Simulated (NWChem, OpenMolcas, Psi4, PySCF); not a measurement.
# C4H10O: results and run times by method

C4H10O (SMILES CC(C)CO) has 15 atoms, and is taken here as neutral and with spin multiplicity 1. A run at the CCSD/cc-pVDZ level (120 basis functions) finished in 65 s in Psi4, on 1 thread of an Intel Xeon 6975P-C (Granite Rapids).

Neighbour distances: C–O 1.41 Å, C–C 1.52 Å, O–H 0.96 Å, C–H 1.09 to 1.10 Å. Single points, run with Psi4 1.11. Settings: cc-pVDZ (120 functions).

| Method | Energy (hartree) | Correlation energy (hartree) | HOMO–LUMO gap (eV) | Dipole (D) | Wall time | Hardware | Notes |
| --- | --- | --- | --- | --- | --- | --- | --- |
| PBE | −233.35762 | – | 6.49 | 1.38 | 2.1 min | 1 thread, Intel Xeon Platinum 8259CL (Cascade Lake) | also forces |
| r²SCAN | −233.53441 | – | 7.53 | 1.47 | 1.7 min | 1 thread, Intel Xeon Platinum 8488C (Sapphire Rapids) |  |
| HF | −232.16724 | – | 16.30 | 1.71 | 6.3 s | 1 thread, Intel Xeon 6975P-C (Granite Rapids) |  |
| B3LYP | −233.67327 | – | 8.47 | 1.46 | 69 s | 1 thread, Intel Xeon Platinum 8488C (Sapphire Rapids) | also forces |
| PBE0 | −233.39864 | – | 9.12 | 1.50 | 81 s | 1 thread, Intel Xeon Platinum 8488C (Sapphire Rapids) | also forces |
| ωB97M-V | −233.54466 | – | 13.24 | 1.49 | 13 min | 1 thread, AMD EPYC 7R43 (Zen 3) |  |
| B2PLYP | −233.41134 | – | – | – | 47 s | 1 thread, Intel Xeon Platinum 8488C (Sapphire Rapids) | 5 frozen orbitals; density fitting for correlation |
| MP2 | −232.93733 | −0.77009 | – | – | 13 s | 1 thread, Intel Xeon 6975P-C (Granite Rapids) | 5 frozen orbitals |
| MP3 | −232.99007 | −0.82283 | – | – | 25 s | 1 thread, Intel Xeon Platinum 8488C (Sapphire Rapids) | 5 frozen orbitals |
| CCSD | −232.99974 | −0.83250 | – | – | 65 s | 1 thread, Intel Xeon 6975P-C (Granite Rapids) | 5 frozen orbitals |

With matching settings and hardware, CCSD took about 5.1 times as long as MP2. No ratio to MP2 is drawn for MP3, since the runs differ in hardware. MP2 gives 93 % of the correlation energy of CCSD.

The geometry is the same as above. Single points, run with NWChem 7.3.0.

| Method | Basis | Energy (hartree) | Correlation energy (hartree) | HOMO–LUMO gap (eV) | Dipole (D) | Hardware | Notes |
| --- | --- | --- | --- | --- | --- | --- | --- |
| SVWN5 | def2-SVP (120 functions) | −231.44584 | – | 6.39 | 1.54 | 1 thread, Intel Xeon Platinum 8488C (Sapphire Rapids) | also forces |
| r²SCAN | cc-pVDZ (120 functions) | −233.53438 | – | 7.53 | 1.47 | 1 thread, Intel Xeon Platinum 8488C (Sapphire Rapids) | also forces |
| HF | def2-SVP (120 functions) | −231.98101 | – | 16.20 | 1.82 | 1 thread, Intel Xeon Platinum 8488C (Sapphire Rapids) | also forces |
| PBE0 | def2-SVP (120 functions) | −233.21861 | – | 9.10 | 1.60 | 1 thread, Intel Xeon Platinum 8488C (Sapphire Rapids) | also forces |
| B2PLYP | cc-pVDZ (120 functions) | −233.41137 | – | – | – | 1 thread, Intel Xeon Platinum 8259CL (Cascade Lake) | 5 frozen orbitals |
| MP2 | cc-pVDZ (120 functions) | −232.93733 | −0.77009 | – | – | 1 thread, Intel Xeon Platinum 8259CL (Cascade Lake) | 5 frozen orbitals; also forces |
| CCSD | cc-pVDZ (120 functions) | −232.99974 | −0.83250 | – | – | 1 thread, Intel Xeon Platinum 8259CL (Cascade Lake) | 5 frozen orbitals |

No ratio to SVWN5/def2-SVP is drawn for the higher levels, because of different hardware or settings or possibly different loads on the hosts. MP2/cc-pVDZ gives 93 % of the correlation energy of CCSD/cc-pVDZ.

The geometry is the same as above. Single points, run with OpenMolcas 26.06. Settings: cc-pVDZ (120 functions). Hardware for each run: 1 thread of an Arm Neoverse V1.

| Method | Energy (hartree) | Correlation energy (hartree) | HOMO–LUMO gap (eV) | Dipole (D) | Notes |
| --- | --- | --- | --- | --- | --- |
| PBE | −233.35762 | – | 6.49 | 1.38 | also forces |
| r²SCAN | −233.53440 | – | 7.53 | 1.47 | also forces |
| HF | −232.16724 | – | 16.30 | 1.71 | also forces |
| PBE0 | −233.39864 | – | 9.12 | 1.50 | also forces |
| B2PLYP | −233.41137 | – | – | – | 5 frozen orbitals |
| MP2 | −232.93733 | −0.77009 | – | – | 5 frozen orbitals |

The geometry is the same as above. Single points, run with PySCF 2.14.0.

| Method | Basis | Energy (hartree) | HOMO–LUMO gap (eV) | Dipole (D) | Hardware | Notes |
| --- | --- | --- | --- | --- | --- | --- |
| SVWN5 | def2-SVP (120 functions) | −231.44584 | 6.39 | 1.54 | 1 thread, Intel Xeon at 2.5 GHz (Skylake/Cascade Lake) | also forces |
| r²SCAN | cc-pVDZ (120 functions) | −233.53439 | 7.53 | 1.47 | 1 thread, Intel Xeon at 2.7 GHz |  |
| B3LYP | cc-pVDZ (120 functions) | −233.67327 | 8.47 | 1.46 | 1 thread, Intel Xeon at 2.7 GHz |  |
| B2PLYP | cc-pVDZ (120 functions) | −233.41136 | – | – | 1 thread, Intel Xeon at 2.7 GHz | 5 frozen orbitals |

The CCSD/cc-pVDZ (Psi4) run was launched with `python calc.py`.

Times are wall-clock times, each measured once on a shared host, where other jobs can slow it. Results belong to these settings; their convergence is not shown here.
